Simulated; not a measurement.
# Timings for C2H5PSi: BLYP, CCSD(T) and more

C2H5PSi (SMILES C#C[SiH2]P) has 9 atoms, and is taken here as neutral and with spin multiplicity 1. A run at the CCSD(T)/def2-TZVPP level (216 basis functions) finished in 85 s, on 2 threads of an Arm Neoverse V1.

Neighbour distances include: Si–P 2.25 Å, Si–C 1.82 Å, C–C 1.21 Å, P–H 1.42 Å. Single points, run with an electronic-structure code. Each run used 2 threads of an Arm Neoverse V1.

| Method | Basis | Energy (hartree) | Correlation energy (hartree) | HOMO–LUMO gap (eV) | Dipole (D) | Wall time | Notes |
| --- | --- | --- | --- | --- | --- | --- | --- |
| BLYP-D4 | def2-TZVPP (216 functions) | −710.02966 | – | 5.22 | – | 3.0 s |  |
| revPBE-D4 | def2-TZVPP (216 functions) | −709.92700 | – | 5.27 | – | 2.8 s |  |
| B97M-V | def2-TZVPP (216 functions) | −709.89509 | – | 5.79 | – | 15 s |  |
| r²SCAN-D4 | def2-TZVPP (216 functions) | −709.95029 | – | 5.70 | 0.62 | 7.0 s | also forces |
| HSE06-D4 | def2-TZVPP (216 functions) | −709.68563 | – | 6.46 | – | 4.5 s |  |
| PBE0-D4 | def2-TZVPP (216 functions) | −709.70442 | – | 7.23 | – | 4.2 s |  |
| ωB97X-V | def2-TZVPP (216 functions) | −709.92700 | – | 11.59 | – | 10 s |  |
| B2PLYP | def2-TZVPP (216 functions) | −709.73749 | – | – | – | 7.5 s | 12 frozen orbitals |
| MP2 | def2-QZVPP (404 functions) | −708.95921 | −0.62048 | – | – | 26 s | 12 frozen orbitals |
| RPA@PBE | def2-TZVPP (216 functions) | −709.28090 | −1.01333 | – | – | 6.5 s | 12 frozen orbitals |
| CCSD(T) | def2-TZVPP (216 functions) | −708.97297 | −0.65611 | – | – | 85 s | 12 frozen orbitals |

At the same numerical settings on the same kind of machine, B2PLYP/def2-TZVPP took about 2.5 times as long as BLYP-D4/def2-TZVPP, RPA@PBE/def2-TZVPP about 2.2 times and CCSD(T)/def2-TZVPP about 28 times. No ratio to BLYP-D4/def2-TZVPP is drawn for r²SCAN-D4/def2-TZVPP or MP2/def2-QZVPP, since the runs differ in settings.

The CCSD(T)/def2-TZVPP run was launched with `dft run in.yaml --threads 2 --pin off --events-out ev --progress --plain --max-ram 4352MiB`.

Times are wall-clock times, each measured once on a shared host, where other jobs can slow it. The times of the program are those of a development build of December 2026. Unless noted, its times include a search for a lower state from other starts. The results hold for the settings shown, and need not be converged.
